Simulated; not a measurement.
# BeAl31O47: results and run times by method

The system is a supercell of composition BeAl31O47. A run at the HSE06 level (79 atoms, 1×1×1 k mesh) finished in 52 s, on 8 threads of an Intel Xeon 6975P-C (Granite Rapids).

Cell: 79 atoms, edges of 10.361 Å, angles of 55.3°, 8.87 Å³ per atom. Single points with forces, run with an electronic-structure code. Settings: spin-polarised; total moment held. Each one ran with 8 threads of an Intel Xeon 6975P-C (Granite Rapids).

| Method | Basis | k mesh | Gap (eV) | Largest force (eV/Å) | Net moment (μB) | Wall time |
| --- | --- | --- | --- | --- | --- | --- |
| PBE | PAW (an earlier set), 420 eV | 1×1×1 shifted | 1.58 | 0.049 | 1.00 | 6.7 s |
| r²SCAN | PAW (an earlier set), 500 eV | 1×1×1 | 2.00 | 0.169 | 1.00 | 9.0 s |
| HSE06 | PAW (an earlier set), 420 eV | 1×1×1 | 2.58 | 0.267 | 1.00 | 52 s |

No ratio to PBE is drawn for r²SCAN or HSE06, since the runs differ in settings.

The HSE06 run was launched with `dft run input.yaml --threads 8 --pin off --max-ram 19783MiB --backend cpu --events-out ev --progress --plain --runs-dir out`.

Each time is the wall time of a single run on a host shared with other jobs, which makes it rough. The times of the program are those of a development build of December 2026. With spin, its times can include a search for a lower state. Gaps lie between the cell's highest filled and lowest empty level on the k mesh. The 1×1×1 mesh is coarse, and a denser one would cost more. Results belong to these settings; their convergence is not shown here.
